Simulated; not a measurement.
# The cost of calculations on C4H10B2

C4H10B2 (SMILES BC1CCC1B) has 16 atoms, and is taken here as neutral and with spin multiplicity 1. A run at the CCSD(T)/def2-SVP level (134 basis functions) took 9.0 s, on 2 threads of an Intel Xeon 6975P-C (Granite Rapids).

Neighbour distances: C–C 1.54 to 1.63 Å, B–C 1.54 Å, C–H 1.11 to 1.12 Å, B–H 1.22 Å. Single points, computed with an electronic-structure code. Each one ran with 2 threads of an Intel Xeon 6975P-C (Granite Rapids).
- MP2 (def2-TZVPP, 326 functions; 6 frozen orbitals): 7.5 s; energy −207.55226 hartree, correlation energy −0.90599 hartree
- CCSD(T) (def2-SVP, 134 functions; 6 frozen orbitals): 9.0 s; energy −207.27045 hartree, correlation energy −0.84407 hartree

No ratio is drawn from the two times, since the runs differ in settings.

Another geometry was used too. Neighbour distances: C–C 1.53 to 1.61 Å, B–C 1.54 Å, C–H 1.09 Å, B–H 1.17 Å. Single point, computed with an electronic-structure code. Settings: def2-SVP (134 functions); no search from other starts. r²SCAN-D4 took 1.4 s on 2 threads of an Intel Xeon 6975P-C (Granite Rapids). Result: energy −207.77228 hartree, HOMO–LUMO gap 5.21 eV.

The CCSD(T)/def2-SVP run was launched with `dft run input.yaml --threads 2 --pin off --max-ram 5220MiB --events-out events.jsonl --progress --plain --runs-dir runs`.

Times are wall-clock times, each measured once on a shared host, where other jobs can slow it. The times of the program are those of a development build of December 2026. Unless noted, its times include a search for a lower state from other starts. The results hold for the settings shown, and need not be converged.
